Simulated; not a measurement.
# What HF and r²SCAN cost for CH7SiSn

CH7SiSn (SMILES [CH3][SnH2][SiH2]) has 10 atoms, and is taken here as neutral and with spin multiplicity 2. A run at the r²SCAN-D4/def2-SVP level (93 basis functions) needed 2.2 s, on 2 threads of an Intel Xeon Platinum 8488C (Sapphire Rapids). Every run below took under ten seconds.

Neighbour distances include: Sn–Si 2.51 Å, Sn–C 2.20 Å, Sn–H 1.70 Å, Si–H 1.47 Å. Single points, computed with an electronic-structure code. Settings: unrestricted. Hardware for each run: 2 threads of an Intel Xeon Platinum 8488C (Sapphire Rapids).

| Method | Basis | Energy (hartree) | Wall time | Notes |
| --- | --- | --- | --- | --- |
| r²SCAN-D4 | def2-SVP (93 functions) | −545.93878 | 2.2 s | no search from other starts; core potential |
| HF | STO-3G (48 functions) | −6290.36619 | 0.67 s |  |

No ratio is drawn from the two times, since the runs differ in settings.

The r²SCAN-D4/def2-SVP run was launched with `dft run input.yaml --threads 2 --pin off --max-ram 4350MiB --events-out events.jsonl --progress --plain --runs-dir runs`.

Each time is the wall time of a single run on a shared host, where other jobs can slow it. The program was a development build of December 2026, and later builds may differ in speed. Unless noted, its times include a search for a lower state from other starts. Results belong to these settings; their convergence is not shown here.
